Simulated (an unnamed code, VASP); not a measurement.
# What HSE06 cost for GeSi63C63

The system is a supercell of composition GeSi63C63 with a charge of +2 per cell. A run at the HSE06 level (127 atoms, 1×1×1 shifted k mesh) finished in 22 s in the unnamed code, on one NVIDIA H100 GPU and 4 threads of an AMD EPYC 7R13 (Zen 3).

Cell: 127 atoms, edges of 12.388 Å, angles of 60°, 10.58 Å³ per atom. Single points with forces, computed with the unnamed code. Settings: a 1×1×1 shifted k mesh; no spin polarisation. Each run used one NVIDIA H100 GPU and 4 threads of an AMD EPYC 7R13 (Zen 3).
- r²SCAN (plane waves to 500 eV with PAW (an earlier set)): 4.4 s; gap 2.06 eV, largest force 0.182 eV/Å
- HSE06 (plane waves to 420 eV with PAW (an earlier set)): 22 s; gap 2.64 eV, largest force 0.272 eV/Å

No cost ratio is given, since the runs differ in settings.

The cell is the same as above. Single point with forces, stress and fields on a grid, run with VASP 6.6.1. Settings: plane waves to 520 eV with PAW (C, Ge_d, Si); a 1×1×1 shifted k mesh; no spin polarisation. PBE result: largest force 0.076 eV/Å.

Each time is the wall time of a single run on a shared host, where other jobs can slow it. Other jobs may have used the GPU too. The unnamed code was a development build of December 2026, and later builds may differ in speed. Gaps lie between the cell's highest filled and lowest empty level on the k mesh. The results hold for the settings shown, and need not be converged.
